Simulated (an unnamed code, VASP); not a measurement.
# Timings for H: PBE and more

The system is a periodic cell of composition H.

Starting cell: 4 atoms, edges of 3.191, 3.191 and 6.314 Å, angles of 90°, 90° and 117.8°, 14.22 Å³ per atom. Relaxations of cell and atoms, run with VASP 6.6.1. Settings: plane waves to 600 eV with PAW (H); an 8×8×4 k mesh; no spin polarisation.
- PBE-D3(BJ): 17 s with 1 MPI rank on an Intel Xeon 6975P-C (Granite Rapids); relaxed volume 14.24 Å³/atom, gap 8.21 eV
- r²SCAN: 5.8 min with 1 MPI rank on an Intel Xeon Platinum 8488C (Sapphire Rapids); relaxed volume 15.22 Å³/atom, gap 9.27 eV

No cost ratio is given, since the runs differ in hardware and settings. The cell relaxes to 15.22 Å³ per atom with r²SCAN, against 14.24 with PBE-D3(BJ). The time of r²SCAN includes a first step with PBE, which took 10 s.

Another cell: 4 atoms, space group Cmcm, edges of 3.405, 3.405 and 7.025 Å, angles of 90°, 90° and 117.2°, 18.11 Å³ per atom. Single point, computed with the unnamed code. Settings: plane waves to 980 eV with norm-conserving potentials; a 4×4×2 k mesh; no spin polarisation; RPA@PBE (response to 226 eV, extrapolated). Result: correlation energy −1.123 eV/atom.

Each step of the r²SCAN run was launched with `mpirun -np 1 vasp_std > vasp.out`.

Each time is the wall time of a single run on a shared host, where other jobs can slow it. The unnamed code was a development build of December 2026. Gaps are read on the k mesh, which can miss the band edges. The results hold for the settings shown, and need not be converged.
